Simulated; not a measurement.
# How long does r²SCAN take for C2H7InO3?

C2H7InO3 (SMILES CO[CH2][In]([OH])[OH]) has 13 atoms, and is taken here as neutral and with spin multiplicity 1. A run at the r²SCAN-D4/def2-SVP level (131 basis functions) took 5.1 s, on 2 threads of an Intel Xeon at 2.5 GHz (Skylake/Cascade Lake). Every run below took under ten seconds.

Neighbour distances include: In–O 1.97 to 1.98 Å, In–C 2.31 Å, C–O 1.37 to 1.40 Å, O–H 0.95 to 0.96 Å. Single points, computed with an electronic-structure code. Each one ran with 2 threads of an Intel Xeon at 2.5 GHz (Skylake/Cascade Lake).
- r²SCAN-D4 (def2-SVP, 131 functions; no search from other starts; core potential): 5.1 s; energy −495.89008 hartree
- HF (STO-3G, 59 functions): 2.1 s; energy −5983.27866 hartree

No cost ratio is given, since the runs differ in settings.

The r²SCAN-D4/def2-SVP run was launched with `dft run input.yaml --threads 2 --pin off --max-ram 4350MiB --events-out events.jsonl --progress --plain --runs-dir runs`.

Each time is the wall time of a single run on a host shared with other jobs, which makes it rough. The times of the program are those of a development build of December 2026. Unless noted, its times include a search for a lower state from other starts. The results hold for the settings shown, and need not be converged.
